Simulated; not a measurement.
# What HF and r²SCAN cost for MgSiHO3

MgSiHO3 has 6 atoms, and is taken here with a charge of +1 and with spin multiplicity 1. A run at the r²SCAN-D4/def2-SVP level (83 basis functions) finished in 6.0 s, on 1 thread of an AMD EPYC (Zen 3). Every run below took under ten seconds.

Neighbour distances: Si–O 1.49 to 1.63 Å, Mg–O 2.02 Å, O–O 1.49 Å, Mg–H 1.53 Å. Single points, run with an electronic-structure code. Each one ran with 1 thread of an AMD EPYC (Zen 3).
- r²SCAN-D4 (def2-SVP, 83 functions; no search from other starts): 6.0 s; energy −714.98707 hartree
- HF (STO-3G, 34 functions): 0.79 s; energy −704.59509 hartree

No ratio is drawn from the two times, since the runs differ in settings.

The r²SCAN-D4/def2-SVP run was launched with `dft run input.yaml --threads 1 --pin off --max-ram 2610MiB --events-out events.jsonl --progress --plain --runs-dir runs`.

Each time is the wall time of a single run on a host shared with other jobs, which makes it rough. The times of the program are those of a development build of December 2026. Unless noted, its times include a search for a lower state from other starts. Results belong to these settings; their convergence is not shown here.
